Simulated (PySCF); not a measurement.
C6H7O at 2 levels of theory: results, times and hardware

C6H7O (SMILES C#CC=C(C)C[O-]) has 14 atoms, and is taken here with a charge of −1 and with spin multiplicity 1. A TDDFT calculation at the PBE0/def2-SVPD level (199 basis functions) took 21 s in PySCF, on 1 thread of an Arm Neoverse V2. Every run below took under a minute.

Neighbour distances: C–O 1.33 Å, C–C 1.21 to 1.52 Å, C–H 1.05 to 1.14 Å. TDDFT calculations with polarisability, run with PySCF 2.14.0 (with in-house routines). Settings: def2-SVPD (199 functions); density fitting. Each one ran with 1 thread of an Arm Neoverse V2.

Method     Lowest singlet excitation (eV)  HOMO–LUMO gap (eV)  Wall time  Notes
CAM-B3LYP  3.29                            6.36                22 s       1 singlet and 5 triplets
PBE0       2.78                            4.07                21 s       6 singlets and 2 triplets

No cost ratio is given, since the runs differ in settings.

Times are wall-clock times, each measured once on a host shared with other jobs, which makes it rough. Results belong to these settings; their convergence is not shown here.
